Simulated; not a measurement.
# The cost of calculations on C5H6OSi

C5H6OSi has 13 atoms, and is taken here as neutral and with spin multiplicity 1. A run at the r²SCAN-D4/def2-SVP level (132 basis functions) needed 1.6 s, on 4 threads of an Arm Neoverse V2. Every run below took under ten seconds.

Neighbour distances include: Si–O 1.70 Å, Si–C 1.90 to 2.24 Å, C–O 1.39 Å, C–C 1.21 to 1.45 Å. Single points, run with an electronic-structure code. Each one ran with 4 threads of an Arm Neoverse V2.
- r²SCAN-D4 (def2-SVP, 132 functions; no search from other starts): 1.6 s; energy −558.30228 hartree
- HF (STO-3G, 45 functions): 0.14 s; energy −549.85424 hartree

No ratio is drawn from the two times, since the runs differ in settings.

The r²SCAN-D4/def2-SVP run was launched with `dft run input.yaml --threads 4 --pin off --max-ram 7830MiB --events-out events.jsonl --progress --plain --runs-dir runs`.

Times are wall-clock times, each measured once on a host shared with other jobs, which makes it rough. The times of the program are those of a development build of December 2026. Unless noted, its times include a search for a lower state from other starts. The results hold for the settings shown, and need not be converged.
